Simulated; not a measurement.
What PBE and HSE06 cost for BaTiO3

The system is a periodic cell of composition BaTiO3. A run at the HSE06 level (40 atoms, 1×1×1 shifted k mesh) finished in 71 s, on 8 threads of an Arm Neoverse V1. Every run below took under five minutes.

Cell: 40 atoms, space group P4mm, edges of 7.969, 7.969 and 8.411 Å, angles of 90°, 13.35 Å³ per atom. Single points with forces, computed with an electronic-structure code. Settings: a 1×1×1 shifted k mesh; no spin polarisation. Hardware for each run: 8 threads of an Arm Neoverse V1.

Method  Basis                         Gap (eV)  Pressure (GPa)  Largest force (eV/Å)  Wall time  Notes
PBE     PAW (an earlier set), 420 eV  2.56      –               0.078                 2.6 s
r²SCAN  PAW (an earlier set), 500 eV  2.91      −3.2            0.154                 4.6 s      also stress
HSE06   PAW (an earlier set), 420 eV  4.08      −5.1            0.470                 71 s       also stress

No ratio to PBE is drawn for r²SCAN or HSE06, since the runs differ in settings. The gap is 1.52 eV wider with HSE06 than with PBE.

The HSE06 run was launched with:
    dft run input.yaml --threads 8 --pin off --max-ram 19783MiB --backend cpu --events-out ev --progress --plain --runs-dir out

Times are wall-clock times, each measured once on a host shared with other jobs, which makes it rough. The times of the program are those of a development build of December 2026. Gaps are read on the k mesh, which can miss the band edges. The 1×1×1 mesh is coarse, and a denser one would cost more. The results hold for the settings shown, and need not be converged.
